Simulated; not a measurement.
# CH7AlFNSi: results and run times by method

CH7AlFNSi has 12 atoms, and is taken here as neutral and with spin multiplicity 1. A run at the CCSD(T)/def2-TZVPP level (275 basis functions) finished in 2.9 min, on 4 threads of an Arm Neoverse V2. Every run below took under five minutes.

Neighbour distances include: Al–Si 2.45 Å, Al–N 2.05 Å, Al–C 1.97 Å, C–F 1.38 Å. Single points, computed with an electronic-structure code. Hardware for each run: 4 threads of an Arm Neoverse V2.

| Method | Basis | Energy (hartree) | Correlation energy (hartree) | HOMO–LUMO gap (eV) | Dipole (D) | Wall time | Notes |
| --- | --- | --- | --- | --- | --- | --- | --- |
| PBE-D4 | def2-TZVPP (275 functions) | −728.41401 | – | 4.32 | 3.03 | 2.5 s | also forces |
| r²SCAN-D4 | def2-TZVPP (275 functions) | −728.76355 | – | 4.84 | 3.03 | 4.6 s | also forces |
| B3LYP-D4 | def2-TZVPP (275 functions) | −728.97781 | – | 5.95 | 2.96 | 6.0 s | also forces |
| PBE0-D4 | def2-TZVPP (275 functions) | −728.47490 | – | 6.34 | – | 3.0 s |  |
| ωB97X-V | def2-TZVPP (275 functions) | −728.76691 | – | 10.55 | – | 8.0 s |  |
| B2PLYP | def2-TZVPP (275 functions) | −728.53554 | – | – | – | 7.0 s | 13 frozen orbitals |
| MP2 | def2-QZVPP (521 functions) | −727.68978 | −0.90664 | – | – | 28 s | 13 frozen orbitals |
| CCSD(T) | def2-TZVPP (275 functions) | −727.68341 | −0.92506 | – | – | 2.9 min | 13 frozen orbitals |

On like hardware and at like settings, r²SCAN-D4/def2-TZVPP took about 1.8 times as long as PBE-D4/def2-TZVPP, and B3LYP-D4/def2-TZVPP about 2.4 times. No ratio to PBE-D4/def2-TZVPP is drawn for the other higher levels, since the runs differ in settings.

The CCSD(T)/def2-TZVPP run was launched with `dft run in.yaml --threads 4 --pin off --events-out ev --progress --plain --max-ram 10444MiB`.

Times are wall-clock times, each measured once on a shared host, where other jobs can slow it. The times of the program are those of a development build of December 2026. Unless noted, its times include a search for a lower state from other starts. Results belong to these settings; their convergence is not shown here.
